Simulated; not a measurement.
# How long does r²SCAN take for K2AgBiCl6?

The system is a crystal of composition K2AgBiCl6. A relaxation of cell and atoms at the r²SCAN level (10 atoms, 6×6×6 k mesh) finished in 1.7 min, on 2 threads of an Arm Neoverse V2. Every run below took under five minutes.

Starting cell: 10 atoms, space group Fm-3m, edges of 7.659 Å, angles of 60°, 31.77 Å³ per atom. Relaxations of cell and atoms, computed with an electronic-structure code. Further output: fields on a grid. Settings: a 6×6×6 k mesh; no spin polarisation. Each run used 2 threads of an Arm Neoverse V2.
- PBE (plane waves to 420 eV with PAW): 39 s; relaxed volume 31.72 Å³/atom, gap 1.78 eV
- r²SCAN (plane waves to 500 eV with PAW): 1.7 min; relaxed volume 30.67 Å³/atom, gap 2.15 eV

No ratio is drawn from the two times, since the runs differ in settings.

The r²SCAN run was launched with `dft run input.yaml --threads 2 --pin off --max-ram 5120MiB --backend cpu --events-out ev --progress --plain --runs-dir out`.

Each time is the wall time of a single run on a host shared with other jobs, which makes it rough. The program was a development build of December 2026, and later builds may differ in speed. Gaps are read on the k mesh, which can miss the band edges. The results hold for the settings shown, and need not be converged.
